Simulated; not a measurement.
# Timings for CH9Si2: PBE, CCSD(T) and more

CH9Si2 has 12 atoms, and is taken here as neutral and with spin multiplicity 2. A run at the CCSD(T)/def2-TZVPP level (241 basis functions) finished in 2.3 min, on 8 threads of an Arm Neoverse V1. Every run below took under five minutes.

Neighbour distances: Si–C 1.87 Å, Si–H 1.48 to 1.49 Å, C–H 1.09 Å. No bond of normal length joins CH6Si and SiH3, which come within 3.05 Å. The geometry need not be a minimum. Single points, run with an electronic-structure code. Settings: unrestricted. Each one ran with 8 threads of an Arm Neoverse V1.

| Method | Basis | Energy (hartree) | Correlation energy (hartree) | Wall time | Notes |
| --- | --- | --- | --- | --- | --- |
| LDA | def2-TZVPP (241 functions) | −619.67476 | – | 1.1 s |  |
| PBE-D4 | def2-TZVPP (241 functions) | −622.09379 | – | 1.8 s |  |
| B97M-V | def2-TZVPP (241 functions) | −622.31799 | – | 7.5 s |  |
| r²SCAN-D4 | def2-TZVPP (241 functions) | −622.38411 | – | 3.8 s |  |
| HF | STO-3G (32 functions) | −613.77385 | – | 0.10 s |  |
| B3LYP-D4 | def2-TZVPP (241 functions) | −622.53601 | – | 2.7 s |  |
| PBE0-D4 | def2-TZVPP (241 functions) | −622.16780 | – | 2.9 s |  |
| ωB97M-V | def2-TZVPP (241 functions) | −622.36608 | – | 7.5 s |  |
| B2PLYP | def2-TZVPP (241 functions) | −622.17348 | – | 3.7 s | 11 frozen orbitals |
| MP2 | def2-QZVPP (467 functions) | −621.44409 | −0.46787 | 14 s | 11 frozen orbitals |
| RPA@PBE | def2-TZVPP (241 functions) | −621.78353 | −0.87203 | 3.4 s | 11 frozen orbitals |
| CCSD(T) | def2-TZVPP (241 functions) | −621.47522 | −0.51943 | 2.3 min | 11 frozen orbitals |

No ratio to PBE-D4/def2-TZVPP is drawn for the higher levels, because of different settings or searches for a lower state.

The CCSD(T)/def2-TZVPP run was launched with `dft run in.yaml --threads 8 --pin off --events-out ev --progress --plain --max-ram 19148MiB`.

Times are wall-clock times, each measured once on a shared host, where other jobs can slow it. The program was a development build of December 2026, and later builds may differ in speed. Unless noted, its times include a search for a lower state from other starts. The results hold for the settings shown, and need not be converged.
